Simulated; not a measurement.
# Timings for CaAl15O23: PBE, HSE06 and more

The system is a supercell of composition CaAl15O23. A run at the HSE06 level (39 atoms, 1×1×1 shifted k mesh) finished in 56 s, on 8 threads of an Intel Xeon Platinum 8259CL (Cascade Lake), building on an earlier run. Every run below took under a minute.

Cell: 39 atoms, edges of 5.181, 10.361 and 10.361 Å, angles of 55.3°, 8.98 Å³ per atom. Single points with forces, computed with an electronic-structure code. Settings: a 1×1×1 shifted k mesh; spin-polarised; total moment held. Hardware for each run: 8 threads of an Intel Xeon Platinum 8259CL (Cascade Lake).

| Method | Basis | Gap (eV) | Largest force (eV/Å) | Net moment (μB) | Wall time | Notes |
| --- | --- | --- | --- | --- | --- | --- |
| PBE | PAW (an earlier set), 550 eV | 1.56 | 0.026 | 1.00 | 7.8 s |  |
| r²SCAN | PAW (an earlier set), 500 eV | 2.09 | 0.187 | 1.00 | 12 s |  |
| HSE06 | PAW (an earlier set), 420 eV | 2.70 | 0.268 | 1.00 | 56 s | started from an earlier run; also populations, field gradients and analysis of states |

No ratio to PBE is drawn for r²SCAN or HSE06, since the runs differ in settings.

The HSE06 run was launched with `dft run input.yaml --threads 8 --pin off --max-ram 18841MiB --backend cpu --events-out ev --progress --plain --runs-dir out`.

Times are wall-clock times, each measured once on a host shared with other jobs, which makes it rough. The program was a development build of December 2026, and later builds may differ in speed. With spin, its times can include a search for a lower state. Gaps lie between the cell's highest filled and lowest empty level on the k mesh. The 1×1×1 mesh is coarse, and a denser one would cost more. The results hold for the settings shown, and need not be converged.
